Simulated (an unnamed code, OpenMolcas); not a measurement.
# Timings for CH3BF2: PBE, CCSD(T) and more

CH3BF2 (SMILES FBCF) has 7 atoms, and is taken here as neutral and with spin multiplicity 1. A run at the CCSD(T)/def2-TZVPP level (166 basis functions) took 34 s in the unnamed code, on 2 threads of an Arm Neoverse V1.

Neighbour distances include: C–F 1.38 Å, B–F 1.32 Å, B–C 1.56 Å, C–H 1.10 Å. Single points, computed with the unnamed code. Hardware for each run: 2 threads of an Arm Neoverse V1.

| Method | Basis | Energy (hartree) | Correlation energy (hartree) | HOMO–LUMO gap (eV) | Dipole (D) | Wall time | Notes |
| --- | --- | --- | --- | --- | --- | --- | --- |
| BLYP-D4 | def2-TZVPP (166 functions) | −264.55722 | – | 5.49 | – | 1.4 s |  |
| revPBE-D4 | def2-TZVPP (166 functions) | −264.51737 | – | 5.48 | – | 1.4 s |  |
| B97M-V | def2-TZVPP (166 functions) | −264.53484 | – | 6.26 | – | 7.0 s |  |
| r²SCAN-D4 | def2-TZVPP (166 functions) | −264.47184 | – | 6.19 | 2.11 | 3.2 s | also forces |
| HSE06-D4 | def2-TZVPP (166 functions) | −264.31045 | – | 7.32 | – | 1.9 s |  |
| PBE0-D4 | def2-TZVPP (166 functions) | −264.32283 | – | 8.11 | – | 1.8 s |  |
| r²SCAN0-D4 | def2-TZVPP (166 functions) | −264.44114 | – | 8.61 | – | 3.1 s |  |
| PBE-QIDH | def2-TZVPP (166 functions) | −264.28758 | – | – | – | 2.9 s | 4 frozen orbitals |
| MP2 | def2-QZVPP (318 functions) | −264.17487 | −0.82952 | – | – | 10 s | 4 frozen orbitals |
| RPA@PBE | def2-TZVPP (166 functions) | −264.49017 | −1.20220 | – | – | 2.9 s | 4 frozen orbitals |
| CCSD(T) | def2-TZVPP (166 functions) | −264.14277 | −0.80940 | – | – | 34 s | 4 frozen orbitals |

At the same numerical settings on the same kind of machine, PBE-QIDH/def2-TZVPP took about 2.1 times as long as BLYP-D4/def2-TZVPP, RPA@PBE/def2-TZVPP about 2.1 times and CCSD(T)/def2-TZVPP about 24 times. No ratio to BLYP-D4/def2-TZVPP is drawn for r²SCAN-D4/def2-TZVPP or MP2/def2-QZVPP, since the runs differ in settings.

Another geometry was used too. Neighbour distances include: C–F 1.38 Å, B–F 1.30 Å, B–C 1.59 Å, C–H 1.10 Å. Single points with forces, computed with OpenMolcas 26.06. Settings: def2-SVP (71 functions). Each one ran with 1 thread of an Arm Neoverse V1.

| Method | Energy (hartree) | HOMO–LUMO gap (eV) | Dipole (D) |
| --- | --- | --- | --- |
| PBE | −263.98502 | 5.23 | 1.83 |
| HF | −263.00789 | 16.03 | 2.69 |
| PBE0 | −264.00046 | 8.03 | 2.13 |

At the same numerical settings on the same kind of machine, PBE0 took about as long as PBE.

The CCSD(T)/def2-TZVPP run was launched with `dft run in.yaml --threads 2 --pin off --events-out ev --progress --plain --max-ram 4352MiB`.

Each time is the wall time of a single run on a shared host, where other jobs can slow it. The unnamed code was a development build of December 2026, and later builds may differ in speed. Unless noted, its times include a search for a lower state from other starts. The results hold for the settings shown, and need not be converged.
